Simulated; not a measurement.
# Timings for GeP2F2: HF and r²SCAN

GeP2F2 (SMILES F[P]1[Ge]#[P]1F) has 5 atoms, and is taken here as neutral and with spin multiplicity 1. A run at the r²SCAN-D4/def2-SVP level (96 basis functions) took 6.6 s, on 1 thread of an AMD EPYC (Zen 3). Every run below took under ten seconds.

Neighbour distances: Ge–P 2.38 Å, P–P 2.27 Å, P–F 1.67 Å. Single points, run with an electronic-structure code. Each one ran with 1 thread of an AMD EPYC (Zen 3).

| Method | Basis | Energy (hartree) | Wall time | Notes |
| --- | --- | --- | --- | --- |
| r²SCAN-D4 | def2-SVP (96 functions) | −2958.62633 | 6.6 s | no search from other starts |
| HF | STO-3G (46 functions) | −2921.58285 | 1.8 s |  |

No ratio is drawn from the two times, since the runs differ in settings.

The r²SCAN-D4/def2-SVP run was launched with `dft run input.yaml --threads 1 --pin off --max-ram 2610MiB --events-out events.jsonl --progress --plain --runs-dir runs`.

Times are wall-clock times, each measured once on a host shared with other jobs, which makes it rough. The program was a development build of December 2026, and later builds may differ in speed. Unless noted, its times include a search for a lower state from other starts. The results hold for the settings shown, and need not be converged.
